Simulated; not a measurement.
Timings for CH2BrClOSi: PBE, CCSD(T) and more

CH2BrClOSi has 7 atoms, and is taken here with a charge of +1 and with spin multiplicity 2. A run at the CCSD(T)/cc-pVDZ level (101 basis functions) finished in 4.3 min, on 1 thread of an Arm Neoverse V1.

Neighbour distances include: C–Br 1.93 Å, C–Cl 1.75 Å, Si–O 1.69 Å, Si–C 1.81 Å. Single points, run with an electronic-structure code. Settings: unrestricted. Hardware for each run: 1 thread of an Arm Neoverse V1.

Method   Basis                    Energy (hartree)  Correlation energy (hartree)  Wall time  Notes
PBE      cc-pVDZ (101 functions)  −3437.13902       –                             28 s
revPBE   cc-pVDZ (101 functions)  −3437.58909       –                             28 s
r²SCAN   cc-pVDZ (101 functions)  −3437.85056       –                             71 s
HF       cc-pVDZ (101 functions)  −3434.32596       –                             26 s
B3LYP    6-31G* (107 functions)   −3437.71706       –                             44 s
PBE0     cc-pVDZ (101 functions)  −3437.27823       –                             52 s
MP2      cc-pVDZ (101 functions)  −3434.99548       −0.66952                      37 s       21 frozen orbitals
CCSD(T)  cc-pVDZ (101 functions)  −3435.05836       −0.73240                      4.3 min    21 frozen orbitals

No ratio to PBE/cc-pVDZ is drawn for the higher levels, because of different settings or searches for a lower state. MP2/cc-pVDZ gives 91 % of the correlation energy of CCSD(T)/cc-pVDZ.

The CCSD(T)/cc-pVDZ run was launched with:
    dft run in.yaml --threads 1 --pin off --max-ram 2610MiB --events-out events.jsonl --progress --plain --runs-dir runs

Times are wall-clock times, each measured once on a shared host, where other jobs can slow it. The program was a development build of December 2026, and later builds may differ in speed. Unless noted, its times include a search for a lower state from other starts. The results hold for the settings shown, and need not be converged.
